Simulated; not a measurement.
Timings for BSi23HO48: PBE, HSE06 and more

The system is a supercell of composition BSi23HO48 with a charge of −1 per cell. A run at the HSE06 level (73 atoms, 1×1×1 k mesh) took 3.0 min, on 8 threads of an AMD EPYC 7R43 (Zen 3), building on an earlier run. Every run below took under five minutes.

Cell: 73 atoms, edges of 10.042, 10.042 and 11.019 Å, angles of 90°, 90° and 120°, 13.18 Å³ per atom. Single points with forces, computed with an electronic-structure code. Settings: spin-polarised; total moment held. Hardware for each run: 8 threads of an AMD EPYC 7R43 (Zen 3).

Method  Basis                         k mesh         Gap (eV)  Largest force (eV/Å)  Net moment (μB)  Wall time  Notes
PBE     PAW (an earlier set), 420 eV  2×2×2 shifted  3.22      0.032                 1.00             99 s       started from an earlier run; also populations, field gradients and analysis of states
r²SCAN  PAW (an earlier set), 500 eV  1×1×1          3.83      0.315                 1.00             29 s
HSE06   PAW (an earlier set), 420 eV  1×1×1          4.99      0.363                 1.00             3.0 min    started from an earlier run; also populations, field gradients and analysis of states

No ratio to PBE is drawn for r²SCAN or HSE06, since the runs differ in settings.

The HSE06 run was launched with:
    dft run input.yaml --threads 8 --pin off --max-ram 19783MiB --backend cpu --events-out ev --progress --plain --runs-dir out

Each time is the wall time of a single run on a shared host, where other jobs can slow it. The times of the program are those of a development build of December 2026. With spin, its times can include a search for a lower state. Gaps lie between the cell's highest filled and lowest empty level on the k mesh. The 1×1×1 mesh is coarse, and a denser one would cost more. Results belong to these settings; their convergence is not shown here.
